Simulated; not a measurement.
# The cost of calculations on Cd3ZnTe4

The system is a crystal of composition Cd3ZnTe4. A run at the r²SCAN level (8 atoms, 6×6×6 k mesh) needed 83 s, on 2 threads of an Arm Neoverse V1. Every run below took under five minutes.

Cell: 8 atoms, space group I-42m, edges of 7.888 Å, angles of 131.7°, 131.7° and 70.6°, 33.45 Å³ per atom. Single points with forces, stress and bands on a path, computed with an electronic-structure code. Settings: a 6×6×6 k mesh; no spin polarisation. Each one ran with 2 threads of an Arm Neoverse V1.

| Method | Basis | Gap (eV) | Pressure (GPa) | Largest force (eV/Å) | Wall time |
| --- | --- | --- | --- | --- | --- |
| PBE | PAW, 420 eV | 0.76 | 1.1 | 0.019 | 45 s |
| r²SCAN | PAW, 500 eV | 1.27 | 0.0 | 0.002 | 83 s |

No cost ratio is given, since the runs differ in settings.

The r²SCAN run was launched with `dft run input.yaml --threads 2 --pin off --max-ram 3686MiB --backend cpu --events-out ev --progress --plain --runs-dir out`.

Each time is the wall time of a single run on a shared host, where other jobs can slow it. The program was a development build of December 2026, and later builds may differ in speed. Gaps are read on the k mesh, which can miss the band edges. Results belong to these settings; their convergence is not shown here.
